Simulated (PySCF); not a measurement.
# C4H10BP at 2 levels of theory: results, times and hardware

C4H10BP has 16 atoms, and is taken here as neutral and with spin multiplicity 1. An NMR calculation at the PBE0/pcSseg-1 level (159 basis functions) took 19 s in PySCF, on 1 thread of an Arm Neoverse V2.

Neighbour distances include: C–P 1.72 to 1.78 Å, B–P 2.01 Å, C–C 1.36 to 1.48 Å, P–H 1.38 Å. No bond of normal length joins C4H8BP, H and H, which come within 1.64 Å. TDDFT calculation with polarisability, run with PySCF 2.14.0 (with in-house routines). Settings: def2-SVPD (204 functions); density fitting. ωB97X-D (5 singlets and 2 triplets) took 33 s on 1 thread of an Arm Neoverse V2. Result: lowest singlet excitation 5.79 eV, HOMO–LUMO gap 9.49 eV.

The geometry is the same as above. NMR calculation with field gradients, computed with PySCF 2.14.0 (with in-house routines). Settings: pcSseg-1 (159 functions); density fitting. PBE0 took 19 s on 1 thread of an Arm Neoverse V2. Result: mean C shielding 94.5 ppm, mean H shielding 27.11 ppm, HOMO–LUMO gap 5.90 eV.

Times are wall-clock times, each measured once on a shared host, where other jobs can slow it. Results belong to these settings; their convergence is not shown here.
